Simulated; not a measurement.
The cost of calculations on C8H19InO2

C8H19InO2 has 30 atoms, and is taken here as neutral and with spin multiplicity 3, which need not be its ground state. A run at the PBE0-D4/def2-SVP level (261 basis functions) took 31 s, on 4 threads of an Arm Neoverse V2. Every run below took under a minute.

Neighbour distances include: In–O 2.49 Å, C–O 1.43 Å, C–C 1.53 to 1.55 Å, In–H 1.74 to 1.75 Å. Single points, run with an electronic-structure code. Settings: def2-SVP (261 functions); unrestricted; no search from other starts; core potential. Each run used 4 threads of an Arm Neoverse V2.

Method     Energy (hartree)  Wall time  Notes
PBE-D4     −655.67978        28 s       started from an earlier run
r²SCAN-D4  −656.04433        54 s       started from an earlier run
PBE0-D4    −655.72016        31 s

No ratio to PBE-D4 is drawn for r²SCAN-D4 or PBE0-D4, because of different settings or a start from an earlier run.

The PBE0-D4 run was launched with:
    dft run in.yaml --threads 4 --pin off --events-out ev --progress --plain --max-ram 6963MiB

Times are wall-clock times, each measured once on a host shared with other jobs, which makes it rough. The times of the program are those of a development build of December 2026. Results belong to these settings; their convergence is not shown here.
